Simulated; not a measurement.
# Timings for C5H6N2Si: HF and r²SCAN

C5H6N2Si (SMILES C#Cn1ccnc1[SiH3]) has 14 atoms, and is taken here as neutral and with spin multiplicity 1. A run at the r²SCAN-D4/def2-SVP level (146 basis functions) finished in 6.3 s, on 2 threads of an Intel Xeon at 2.5 GHz (Skylake/Cascade Lake). Every run below took under ten seconds.

Neighbour distances include: Si–C 1.87 Å, C–N 1.31 to 1.38 Å, C–C 1.20 to 1.36 Å, Si–H 1.46 to 1.47 Å. Single points, run with an electronic-structure code. Each run used 2 threads of an Intel Xeon at 2.5 GHz (Skylake/Cascade Lake).

| Method | Basis | Energy (hartree) | HOMO–LUMO gap (eV) | Wall time | Notes |
| --- | --- | --- | --- | --- | --- |
| r²SCAN-D4 | def2-SVP (146 functions) | −592.52400 | 4.69 | 6.3 s | no search from other starts |
| HF | STO-3G (50 functions) | −583.48853 | – | 1.3 s |  |

No cost ratio is given, since the runs differ in settings.

The r²SCAN-D4/def2-SVP run was launched with `dft run input.yaml --threads 2 --pin off --max-ram 5220MiB --events-out events.jsonl --progress --plain --runs-dir runs`.

Each time is the wall time of a single run on a shared host, where other jobs can slow it. The program was a development build of December 2026, and later builds may differ in speed. Unless noted, its times include a search for a lower state from other starts. Results belong to these settings; their convergence is not shown here.
